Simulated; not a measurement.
# Li3I3: results and run times by method

Li3I3 has 6 atoms, and is taken here as neutral and with spin multiplicity 3, which need not be its ground state. A run at the PBE0-D4/def2-TZVP level (192 basis functions) finished in 27 s, on 4 threads of an Arm Neoverse V1. Every run below took under a minute.

Neighbour distances: Li–I 2.56 Å. Single points, run with an electronic-structure code. Settings: def2-TZVP (192 functions); unrestricted; no search from other starts; core potential. Hardware for each run: 4 threads of an Arm Neoverse V1.
- PBE-D4 (started from an earlier run): 5.5 s; energy −915.73811 hartree
- r²SCAN-D4 (started from an earlier run): 18 s; energy −916.16900 hartree
- PBE0-D4: 27 s; energy −915.81270 hartree

No ratio to PBE-D4 is drawn for r²SCAN-D4 or PBE0-D4, because of different settings or a start from an earlier run.

The PBE0-D4 run was launched with `dft run in.yaml --threads 4 --pin off --events-out ev --progress --plain --max-ram 3916MiB`.

Each time is the wall time of a single run on a host shared with other jobs, which makes it rough. The program was a development build of December 2026, and later builds may differ in speed. Results belong to these settings; their convergence is not shown here.
